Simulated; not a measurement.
# What PBE and RPA@PBE cost for ReTe4

ReTe4 has 5 atoms, and is taken here as neutral and with spin multiplicity 2. A run at the RPA@PBE/def2-TZVP level (240 basis functions) took 27 s, on 4 threads of an Arm Neoverse V2, building on an earlier run.

Neighbour distances: Re–Te 2.62 Å, Te–Te 2.74 Å. Single points, computed with an electronic-structure code. Settings: def2-TZVP (240 functions); unrestricted; no search from other starts; core potential; started from an earlier run. Hardware for each run: 4 threads of an Arm Neoverse V2.

| Method | Energy (hartree) | Correlation energy (hartree) | Wall time | Notes |
| --- | --- | --- | --- | --- |
| PBE-D4 | −1150.59242 | – | 10 s | also forces |
| B97M-V | −1150.46959 | – | 1.9 min |  |
| r²SCAN-D4 | −1151.00533 | – | 58 s |  |
| PBE0-D4 | −1150.58054 | – | 2.0 min |  |
| PBE-QIDH | −1149.76930 | – | 44 s | 16 frozen orbitals |
| MP2 | −1147.88726 | −2.25270 | 44 s | 16 frozen orbitals |
| RPA@PBE | −1148.39549 | −2.87623 | 27 s | 16 frozen orbitals |

No ratio to PBE-D4 is drawn for the higher levels, since the runs differ in settings. ⟨S²⟩ of the unrestricted determinant reaches 1.90, against 0.75 for a pure spin state.

The RPA@PBE run was launched with `dft run in.yaml --threads 4 --pin off --events-out ev --progress --plain --max-ram 4787MiB`.

Times are wall-clock times, each measured once on a shared host, where other jobs can slow it. The times of the program are those of a development build of December 2026. The results hold for the settings shown, and need not be converged.
